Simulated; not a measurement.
# Timings for C4H16P2Pt: PBE, PBE0 and more

C4H16P2Pt has 23 atoms, and is taken here as neutral and with spin multiplicity 3, which need not be its ground state. A run at the PBE0-D4/def2-TZVP level (334 basis functions) finished in 42 s, on 4 threads of an Arm Neoverse N1, building on an earlier run. Every run below took under a minute.

Neighbour distances include: Pt–P 2.30 Å, C–P 1.83 Å, Pt–H 1.64 Å, P–H 1.43 Å. Single points, run with an electronic-structure code. Settings: def2-TZVP (334 functions); unrestricted; no search from other starts; core potential; started from an earlier run. Each one ran with 4 threads of an Arm Neoverse N1.
- PBE-D4: 19 s; energy −963.72316 hartree
- revPBE-D4: 19 s; energy −964.18260 hartree
- r²SCAN-D4: 35 s; energy −964.12602 hartree
- PBE0-D4: 42 s; energy −963.76071 hartree
- r²SCANh-D4: 58 s; energy −964.08955 hartree

No ratio to PBE-D4 is drawn for r²SCAN-D4, PBE0-D4 or r²SCANh-D4, because of a start from an earlier run.

The PBE0-D4 run was launched with `dft run in.yaml --threads 4 --pin off --events-out ev --progress --plain --max-ram 8704MiB`.

Times are wall-clock times, each measured once on a host shared with other jobs, which makes it rough. The times of the program are those of a development build of December 2026. Results belong to these settings; their convergence is not shown here.
